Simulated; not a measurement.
# C2H5BrGeSi at 3 levels of theory: results, times and hardware

C2H5BrGeSi (SMILES C#[C][GeH2][SiH2]Br) has 10 atoms, and is taken here as neutral and with spin multiplicity 1. A run at the CCSD(T)/def2-SVP level (135 basis functions) finished in 18 s, on 4 threads of an Arm Neoverse V2. Every run below took under a minute.

Neighbour distances include: Si–Br 2.25 Å, Ge–Si 2.39 Å, Ge–C 1.91 Å, C–C 1.23 Å. Single points, run with an electronic-structure code. Each run used 4 threads of an Arm Neoverse V2.

| Method | Basis | Energy (hartree) | Correlation energy (hartree) | Wall time | Notes |
| --- | --- | --- | --- | --- | --- |
| MP2 | def2-TZVPP (270 functions) | −5016.34576 | −0.95469 | 6.3 s | 25 frozen orbitals |
| CCSD(T) | def2-SVP (135 functions) | −5015.48842 | −0.86992 | 18 s | 25 frozen orbitals |

No ratio is drawn from the two times, since the runs differ in settings.

Another geometry was used too. Neighbour distances include: Si–Br 2.22 Å, Ge–Si 2.34 Å, Ge–C 1.90 Å, C–C 1.20 Å. Single point, computed with an electronic-structure code. Settings: def2-SVP (135 functions); no search from other starts. r²SCAN-D4 took 3.6 s on 2 threads of an Arm Neoverse V2. Result: energy −5019.03097 hartree, HOMO–LUMO gap 5.66 eV.

The CCSD(T)/def2-SVP run was launched with `dft run input.yaml --threads 4 --pin off --max-ram 7830MiB --events-out events.jsonl --progress --plain --runs-dir runs`.

Each time is the wall time of a single run on a host shared with other jobs, which makes it rough. The times of the program are those of a development build of December 2026. Unless noted, its times include a search for a lower state from other starts. Results belong to these settings; their convergence is not shown here.
